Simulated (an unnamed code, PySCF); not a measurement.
Timings for GaHCl: PBE, CCSD(T) and more

GaHCl (SMILES [Cl][GaH]) has 3 atoms, and is taken here as neutral and with spin multiplicity 2. A run at the CCSD(T)/cc-pVTZ level (91 basis functions) finished in 28 s in the unnamed code, on 1 thread of an Arm Neoverse V1.

Neighbour distances: Ga–Cl 2.17 Å, Ga–H 1.60 Å. Single points, computed with the unnamed code. Settings: unrestricted. Each one ran with 1 thread of an Arm Neoverse V1.

Method     Basis                   Energy (hartree)  Correlation energy (hartree)  Wall time  Notes
PBE        cc-pVTZ (91 functions)  −2385.23762       –                             9.6 s
revPBE     cc-pVTZ (91 functions)  −2385.49689       –                             9.6 s
r²SCAN     cc-pVTZ (91 functions)  −2385.67957       –                             23 s
HF         cc-pVTZ (91 functions)  −2383.41678       –                             4.5 s
B3LYP      cc-pVTZ (91 functions)  −2385.78913       –                             13 s
CAM-B3LYP  cc-pVTZ (91 functions)  −2385.85225       –                             16 s
PBE0       cc-pVTZ (91 functions)  −2385.31629       –                             13 s
B2PLYP     STO-3G (28 functions)   −2357.54186       –                             15 s       14 frozen orbitals
MP2        cc-pVTZ (91 functions)  −2383.73688       −0.32010                      4.8 s      14 frozen orbitals
RPA@PBE    cc-pVTZ (91 functions)  −2383.93934       −0.56009                      14 s       14 frozen orbitals
CCSD(T)    cc-pVTZ (91 functions)  −2383.77746       −0.36068                      28 s       14 frozen orbitals

No ratio to PBE/cc-pVTZ is drawn for the higher levels, because of different settings or searches for a lower state. MP2/cc-pVTZ gives 89 % of the correlation energy of CCSD(T)/cc-pVTZ.

Another geometry was used too. Neighbour distances: Ga–Cl 2.17 Å. No bond of normal length joins GaCl and H, which come within 2.41 Å. The geometry need not be a minimum. Single points, run with the unnamed code. Settings: STO-3G (28 functions); unrestricted. Each one ran with 1 thread of an Arm Neoverse V1.

Method   Energy (hartree)  Correlation energy (hartree)  Wall time  Notes
PBE      −2357.38577       –                             11 s
CCSDT    −2356.14279       −0.06302                      10 s       14 frozen orbitals
full CI  −2356.14289       –                             11 s       14 frozen orbitals

No ratio to PBE is drawn for CCSDT or full CI, because of different settings or searches for a lower state. ⟨S²⟩ of the unrestricted determinant reaches 1.48, against 0.75 for a pure spin state. The T1 diagnostic reaches 0.064, so coupled cluster is less dependable here than usual.

Neighbour distances: Ga–Cl 2.17 Å, Ga–H 1.60 Å. Single points, computed with PySCF 2.14.0. Settings: STO-3G (28 functions); unrestricted. Each run used 1 thread of an Intel Xeon Platinum 8259CL (Cascade Lake).

Method  Energy (hartree)  Correlation energy (hartree)  Dipole (D)  Notes
r²SCAN  −2358.09336       –                             1.39
PBE0    −2357.69031       –                             1.64
B2PLYP  −2357.54216       –                             –           14 frozen orbitals
MP2     −2356.09451       −0.04958                      –           14 frozen orbitals

⟨S²⟩ of the unrestricted determinant reaches 0.95, against 0.75 for a pure spin state.

The CCSD(T)/cc-pVTZ run was launched with:
    dft run run.yaml --threads 1 --pin off --max-ram 2610MiB --events-out events.jsonl --progress --plain --runs-dir runs

Times are wall-clock times, each measured once on a shared host, where other jobs can slow it. The times of the unnamed code are those of a development build of December 2026. Unless noted, its times include a search for a lower state from other starts. The results hold for the settings shown, and need not be converged.
